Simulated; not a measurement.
# Ba2SrI6: results and run times by method

The system is a crystal of composition Ba2SrI6. A relaxation of cell and atoms at the r²SCAN+rVV10 level (9 atoms, 6×6×4 k mesh) finished in 98 s, on 4 threads of an Arm Neoverse V2.

Starting cell: 9 atoms, space group P-31m, edges of 8.519, 8.519 and 7.046 Å, angles of 90°, 90° and 120°, 49.21 Å³ per atom. Relaxation of cell and atoms, run with an electronic-structure code. Settings: plane waves to 500 eV with PAW; a 6×6×4 k mesh; no spin polarisation. r²SCAN+rVV10 took 98 s on 4 threads of an Arm Neoverse V2. Result: relaxed volume 50.24 Å³/atom, gap 4.01 eV.

Starting cell: 9 atoms, space group P-31m, edges of 8.643, 8.643 and 7.356 Å, angles of 90°, 90° and 120°, 52.88 Å³ per atom. Relaxation of cell and atoms, run with an electronic-structure code. Settings: plane waves to 420 eV with PAW; a 6×6×6 k mesh; no spin polarisation. PBEsol took 82 s on 4 threads of an Arm Neoverse V2. Result: relaxed volume 49.21 Å³/atom, gap 3.53 eV.

The r²SCAN+rVV10 run was launched with `dft run input.yaml --threads 4 --pin off --max-ram 4608MiB --backend cpu --events-out ev --progress --plain --runs-dir out`.

Times are wall-clock times, each measured once on a host shared with other jobs, which makes it rough. The times of the program are those of a development build of December 2026. Gaps are read on the k mesh, which can miss the band edges. The results hold for the settings shown, and need not be converged.
